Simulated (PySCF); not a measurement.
# The cost of calculations on PbCl3

PbCl3 has 4 atoms, and is taken here with a charge of −1 and with spin multiplicity 1. A run at the B3LYP level (80 basis functions) took 2.2 s in PySCF, on 2 threads of an Arm Neoverse V1, building on an earlier run. Every run below took under ten seconds.

Neighbour distances: Pb–Cl 2.62 Å. Single points with forces, computed with PySCF 2.14.0. Settings: Pb def2-SVP with ECP60, Cl def2-SVP (80 functions); density fitting; started from an earlier run. Hardware for each run: 2 threads of an Arm Neoverse V1.

| Method | Energy (hartree) | HOMO–LUMO gap (eV) | Wall time |
| --- | --- | --- | --- |
| revPBE | −1573.10595 | 4.16 | 2.3 s |
| TPSS | −1573.29634 | 4.30 | 3.1 s |
| HF | −1570.12780 | 11.14 | 1.4 s |
| B3LYP | −1573.39384 | 5.45 | 2.2 s |

No ratio to revPBE is drawn for TPSS or B3LYP, because of a start from an earlier run.

The B3LYP run was launched with `OMP_NUM_THREADS=2 python run.py`.

Each time is the wall time of a single run on a host shared with other jobs, which makes it rough. The results hold for the settings shown, and need not be converged.
